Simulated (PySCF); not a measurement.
# TbNH6O3: results and run times by method

TbNH6O3 has 11 atoms, and is taken here with a charge of +1 and with spin multiplicity 1. A run at the B3LYP level (116 basis functions) needed 9.5 s in PySCF, on 2 threads of an Intel Xeon Platinum 8488C (Sapphire Rapids), building on an earlier run. Every run below took under ten seconds.

Neighbour distances: Tb–O 1.95 Å, Tb–N 2.40 Å, O–H 0.96 Å, N–H 1.03 Å. Single points with forces, computed with PySCF 2.14.0. Settings: Tb lcecp-2-SVP with ECP53, O def2-SVP, H def2-SVP, N def2-SVP (116 functions); density fitting; 7 f electrons in the core, outside the multiplicity; started from an earlier run. Each one ran with 2 threads of an Intel Xeon Platinum 8488C (Sapphire Rapids).
- HF: 5.1 s; energy −325.18581 hartree, HOMO–LUMO gap 15.28 eV
- B3LYP: 9.5 s; energy −327.20688 hartree, HOMO–LUMO gap 7.87 eV

No cost ratio is given, because of a start from an earlier run.

The B3LYP run was launched with `OMP_NUM_THREADS=2 python run.py`.

Times are wall-clock times, each measured once on a host shared with other jobs, which makes it rough. The results hold for the settings shown, and need not be converged.
